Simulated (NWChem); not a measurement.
# ZnPH3O: results and run times by method

ZnPH3O (SMILES P[O][ZnH]) has 6 atoms, and is taken here as neutral and with spin multiplicity 1. A run at the B3LYP/6-31G* level (79 basis functions) took 20 s in NWChem, on 1 thread of an AMD EPYC 9R45 (Zen 5). Every run below took under a minute.

Neighbour distances: Zn–O 1.71 Å, P–O 1.61 Å, Zn–H 1.45 Å, P–H 1.41 Å. Single points with forces, computed with NWChem 7.3.0. Hardware for each run: 1 thread of an AMD EPYC 9R45 (Zen 5).

| Method | Basis | Energy (hartree) | HOMO–LUMO gap (eV) | Dipole (D) | Wall time | Notes |
| --- | --- | --- | --- | --- | --- | --- |
| HF | 3-21G (55 functions) | −2184.16627 | 10.87 | 1.48 | 3.0 s |  |
| B3LYP | 6-31G* (79 functions) | −2197.49278 | 5.35 | 1.56 | 20 s | Cartesian functions |

No ratio is drawn from the two times, since the runs differ in settings.

The B3LYP/6-31G* run was launched with `python run.py`.

Times are wall-clock times, each measured once on a host shared with other jobs, which makes it rough. The results hold for the settings shown, and need not be converged.
